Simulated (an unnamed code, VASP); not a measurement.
The cost of calculations on GaSe

The system is a crystal of composition GaSe.

Cell: 4 atoms, space group R3m, edges of 8.973 Å, angles of 24.3°, 26.85 Å³ per atom. Single points, run with the unnamed code. Settings: no spin polarisation.

Method       Basis        k mesh  Gap (eV)  Pressure (GPa)  Largest force (eV/Å)  Wall time  Hardware                                            Notes
PBE          PAW, 420 eV  6×6×6   1.34      1.9             0.276                 10 s       1 thread, AMD EPYC 7R43 (Zen 3)                     also forces and stress
r²SCAN       PAW, 500 eV  8×8×8   1.82      −0.2            0.051                 76 s       1 thread, Intel Xeon at 2.3 GHz                     also forces, stress and bands on a path
HF           PAW, 420 eV  4×4×4   7.78      3.2             0.707                 94 s       1 × NVIDIA H100 + 2 threads, AMD EPYC 7R13 (Zen 3)  also forces, stress, bands on a path and fields on a grid
B3LYP        PAW, 420 eV  4×4×4   2.48      3.0             0.157                 87 s       1 × NVIDIA H100 + 2 threads, AMD EPYC 7R13 (Zen 3)  also forces, stress and bands on a path
HSE06        PAW, 420 eV  6×6×6   2.23      0.3             0.149                 4.0 min    1 × NVIDIA H100 + 2 threads, AMD EPYC 7R13 (Zen 3)  also forces, stress and bands on a path
PBE0         PAW, 420 eV  6×6×6   2.86      0.1             0.152                 3.5 min    1 × NVIDIA H100 + 2 threads, AMD EPYC 7R13 (Zen 3)  also forces, stress, bands on a path and fields on a grid
G₀W₀@PBEsol  PAW, 420 eV  6×6×6   2.26      –               –                     6.7 min    1 × NVIDIA H100 + 2 threads, AMD EPYC 7R13 (Zen 3)  795 empty bands; screening to 220 eV; contour deformation

No ratio to PBE is drawn for the higher levels, since the runs differ in hardware and settings. The gap is 0.89 eV wider with HSE06 than with PBE. The 2.26 eV of G₀W₀@PBEsol is a quasiparticle gap; its starting point has 1.25 eV.

The cell is the same as above. Single points, run with VASP 6.6.1. Settings: no spin polarisation.

Method    Basis                         k mesh  Gap (eV)  Pressure (GPa)  Largest force (eV/Å)  Hardware                                                Notes
PBE       PAW (Ga, Se), 500 eV          8×8×8   1.35      2.3             0.370                 1 MPI rank, Intel Xeon Platinum 8559C (Emerald Rapids)  also forces, stress and fields on a grid
TB-mBJ    PAW (Ga_d, Se), 520 eV        8×8×8   2.44      –               –                     1 MPI rank, Intel Xeon 6975P-C (Granite Rapids)         also bands on a path
G₀W₀@PBE  PAW (Ga_d_GW, Se_GW), 450 eV  4×4×4   2.35      –               –                     1 MPI rank, Intel Xeon 6975P-C (Granite Rapids)         161 bands; screening to 70 eV; PRECFOCK = Fast

The 2.35 eV of G₀W₀@PBE is a quasiparticle gap; its starting point has 1.32 eV.

Starting cell: 4 atoms, space group R3m, edges of 8.227 Å, angles of 26.5°, 24.45 Å³ per atom. Relaxations of cell and atoms, computed with the unnamed code. Settings: an 8×8×8 k mesh; no spin polarisation. Each one ran with 4 threads of an Arm Neoverse V2.

Method        Basis        Relaxed volume (Å³/atom)  Gap (eV)  Wall time  Notes
PBE-D4        PAW, 420 eV  24.07                     0.79      24 s
r²SCAN+rVV10  PAW, 500 eV  24.53                     1.42      89 s       also fields on a grid

No cost ratio is given, since the runs differ in settings.

Each step of the G₀W₀@PBE run was launched with:
    mpirun -np 1 vasp_std > vasp.out

Times are wall-clock times, each measured once on a host shared with other jobs, which makes it rough. Other jobs may have used the GPU too. The unnamed code was a development build of December 2026, and later builds may differ in speed. Gaps are read on the k mesh, which can miss the band edges. Results belong to these settings; their convergence is not shown here.
